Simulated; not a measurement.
MoS3 at 3 levels of theory: results, times and hardware

MoS3 has 4 atoms, and is taken here as neutral and with spin multiplicity 3, which need not be its ground state. A run at the PBE0-D4/def2-TZVPD level (178 basis functions) finished in 6.0 s, on 4 threads of an Arm Neoverse V2.

Neighbour distances: Mo–S 2.16 Å. Single points, run with an electronic-structure code. Settings: def2-TZVPD (178 functions); unrestricted; no search from other starts; core potential. Each one ran with 4 threads of an Arm Neoverse V2.

Method     Energy (hartree)  Wall time  Notes
PBE-D4     −1262.44732       3.4 s      started from an earlier run
r²SCAN-D4  −1262.86704       7.0 s      started from an earlier run
PBE0-D4    −1262.46476       6.0 s

No ratio to PBE-D4 is drawn for r²SCAN-D4 or PBE0-D4, because of different settings or a start from an earlier run.

The PBE0-D4 run was launched with:
    dft run in.yaml --threads 4 --pin off --events-out ev --progress --plain --max-ram 3916MiB

Each time is the wall time of a single run on a shared host, where other jobs can slow it. The program was a development build of December 2026, and later builds may differ in speed. The results hold for the settings shown, and need not be converged.
